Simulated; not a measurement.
# Timings for AlH2: PBEsol and r²SCAN

The system is a crystal of composition AlH2. A relaxation of cell and atoms at the r²SCAN level (3 atoms, 16×16×16 k mesh) took 14 s, on 1 thread of an Arm Neoverse V1.

Starting cell: 3 atoms, space group Fm-3m, edges of 3.214 Å, angles of 60°, 7.82 Å³ per atom. Relaxations of cell and atoms, computed with an electronic-structure code. Settings: a 16×16×16 k mesh; no spin polarisation.
- PBEsol (plane waves to 420 eV with PAW): 5.6 s on 1 thread of an Arm Neoverse V2; relaxed volume 7.93 Å³/atom, no gap
- r²SCAN (plane waves to 500 eV with PAW): 14 s on 1 thread of an Arm Neoverse V1; relaxed volume 7.94 Å³/atom, no gap

No cost ratio is given, since the runs differ in hardware and settings.

The r²SCAN run was launched with `dft run input.yaml --threads 1 --pin off --max-ram 2560MiB --backend cpu --events-out ev --progress --plain --runs-dir out`.

Times are wall-clock times, each measured once on a shared host, where other jobs can slow it. The times of the program are those of a development build of December 2026. The results hold for the settings shown, and need not be converged.
